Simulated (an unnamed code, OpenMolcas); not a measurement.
# C7H16 at 3 levels of theory: results, times and hardware

C7H16 (SMILES CCCC(C)(C)C) has 23 atoms, and is taken here as neutral and with spin multiplicity 3, which need not be its ground state.

Neighbour distances: C–C 1.52 to 1.54 Å, C–H 1.09 to 1.10 Å. Single points, run with the unnamed code. Settings: unrestricted.

| Method | Basis | Energy (hartree) | Wall time | Hardware | Notes |
| --- | --- | --- | --- | --- | --- |
| PBE-D3(BJ)-ATM | def2-mTZVP (181 functions) | −275.78675 | 50 s | 4 threads, Arm Neoverse V2 |  |
| HF | def2-SVP (178 functions) | −273.83883 | 35 s | 4 threads, Arm Neoverse V1 | density fitting |

No cost ratio is given, since the runs differ in hardware and settings.

Neighbour distances: C–C 1.52 to 1.54 Å, C–H 1.09 to 1.10 Å. Single point with forces, run with OpenMolcas 26.06. Settings: ANO-L-VDZ (95 functions); unrestricted. S12h result: energy −276.06508 hartree, dipole 0.92 D.

The S12h/ANO-L-VDZ run was launched with `pymolcas job.input > job.log`.

Times are wall-clock times, each measured once on a host shared with other jobs, which makes it rough. The unnamed code was a development build of December 2026, and later builds may differ in speed. Unless noted, its times include a search for a lower state from other starts. The results hold for the settings shown, and need not be converged.
